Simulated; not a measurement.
# What r²SCAN and CCSD(T) cost for CaGaPO

CaGaPO (SMILES [Ca]1[O]2->[Ga][P]12) has 4 atoms, and is taken here as neutral and with spin multiplicity 3, which need not be its ground state. A run at the CCSD(T)/def2-TZVPP level (157 basis functions) finished in 6.2 min, on 2 threads of an Arm Neoverse N1. Every run below took under ten minutes.

Neighbour distances include: Ga–P 2.56 Å, Ga–O 2.02 Å, Ca–P 2.81 Å, Ca–O 2.14 Å. Single points, computed with an electronic-structure code. Settings: unrestricted. Each one ran with 2 threads of an Arm Neoverse N1.

| Method | Basis | Energy (hartree) | Correlation energy (hartree) | Dipole (D) | Wall time | Notes |
| --- | --- | --- | --- | --- | --- | --- |
| PBE0 | def2-TZVPD (173 functions) | −3018.45991 | – | 1.62 | 25 s | also forces |
| CCSD(T) | def2-TZVPP (157 functions) | −3016.52405 | −0.81822 | – | 6.2 min | 20 frozen orbitals |

No ratio is drawn from the two times, since the runs differ in settings.

Another geometry was used too. Neighbour distances include: Ga–P 2.46 Å, Ga–O 2.03 Å, Ca–P 2.67 Å, Ca–O 2.09 Å. Single point, computed with an electronic-structure code. Settings: def2-SVP (88 functions); unrestricted; no search from other starts. r²SCAN-D4 took 8.4 s on 2 threads of an Arm Neoverse N1. Result: energy −3018.45419 hartree.

The CCSD(T)/def2-TZVPP run was launched with `dft run input.yaml --threads 2 --pin off --max-ram 4350MiB --events-out events.jsonl --progress --plain --runs-dir runs`.

Times are wall-clock times, each measured once on a host shared with other jobs, which makes it rough. The times of the program are those of a development build of December 2026. Unless noted, its times include a search for a lower state from other starts. Results belong to these settings; their convergence is not shown here.
